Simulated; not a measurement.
# Timings for SiH5O4Cl: BLYP and PBE0

SiH5O4Cl has 11 atoms, and is taken here as neutral and with spin multiplicity 1. A geometry optimisation at the PBE0-D4/def2-SVP level (117 basis functions) needed 28 s, on 4 threads of an Arm Neoverse V1. Every run below took under a minute.

Neighbour distances at the start: Si–O 1.64 to 1.66 Å, Cl–H 1.34 Å, O–H 0.96 Å. No bond of normal length joins SiH4O4 and HCl, which come within 1.98 Å. Geometry optimisation, computed with an electronic-structure code. Settings: def2-SVP (117 functions). PBE0-D4 took 28 s on 4 threads of an Arm Neoverse V1. Result: energy −1052.74677 hartree, dipole 2.54 D.

Neighbour distances at the start: Si–O 1.66 to 1.68 Å, Cl–H 1.34 Å, O–H 0.97 to 0.98 Å. No bond of normal length joins SiH4O4 and HCl, which come within 2.20 Å. Geometry optimisation, run with an electronic-structure code. Settings: def2-SVP (117 functions). BLYP-D4 took 16 s on 4 threads of an Arm Neoverse V2. Result: energy −1053.27708 hartree, dipole 2.24 D.

The PBE0-D4 run was launched with `dft run input.yaml --threads 4 --pin off --max-ram 5120MiB --backend cpu --events-out ev --progress --plain --runs-dir out`.

Each time is the wall time of a single run on a host shared with other jobs, which makes it rough. The program was a development build of December 2026, and later builds may differ in speed. Unless noted, its times include a search for a lower state from other starts. The results hold for the settings shown, and need not be converged.
